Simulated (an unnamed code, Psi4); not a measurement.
# How long does CCSD(T) take for GaF3?

GaF3 has 4 atoms, and is taken here with a charge of +1 and with spin multiplicity 2. A run at the CCSD(T)/def2-TZVPP level (141 basis functions) finished in 69 s in the unnamed code, on 4 threads of an Arm Neoverse V2.

Neighbour distances: Ga–F 1.72 Å. Single points, computed with the unnamed code. Settings: unrestricted. Hardware for each run: 4 threads of an Arm Neoverse V2.

| Method | Basis | Energy (hartree) | Correlation energy (hartree) | Wall time | Notes |
| --- | --- | --- | --- | --- | --- |
| PBE-D4 | def2-TZVPP (141 functions) | −2223.57466 | – | 8.5 s |  |
| r²SCAN-D4 | def2-TZVPP (141 functions) | −2224.00407 | – | 22 s |  |
| B3LYP-D4 | def2-TZVPP (141 functions) | −2224.16370 | – | 14 s |  |
| PBE0-D4 | def2-TZVPP (141 functions) | −2223.57345 | – | 13 s |  |
| ωB97M-V | def2-TZVPP (141 functions) | −2223.92408 | – | 39 s |  |
| B2PLYP | def2-TZVPP (141 functions) | −2223.57471 | – | 8.5 s | 12 frozen orbitals |
| MP2 | def2-QZVPP (260 functions) | −2222.59752 | −1.21153 | 27 s | 12 frozen orbitals |
| CCSD(T) | def2-TZVPP (141 functions) | −2222.26177 | −0.93263 | 69 s | 12 frozen orbitals |

No ratio to PBE-D4/def2-TZVPP is drawn for the higher levels, because of different settings or searches for a lower state.

Another geometry was used too. Neighbour distances: Ga–F 1.73 Å. Single points with forces, run with Psi4 1.11. Settings: aug-cc-pVDZ (105 functions); unrestricted.

| Method | Energy (hartree) |
| --- | --- |
| revPBE | −2223.77118 |
| r²SCAN | −2223.86738 |
| CAM-B3LYP | −2224.01787 |

No ratio to revPBE is drawn for r²SCAN or CAM-B3LYP, since the runs differ in hardware or settings.

The CCSD(T)/def2-TZVPP run was launched with `dft run in.yaml --threads 4 --pin off --events-out ev --progress --plain --max-ram 10444MiB`.

Times are wall-clock times, each measured once on a host shared with other jobs, which makes it rough. The times of the unnamed code are those of a development build of December 2026. Unless noted, its times include a search for a lower state from other starts. Results belong to these settings; their convergence is not shown here.
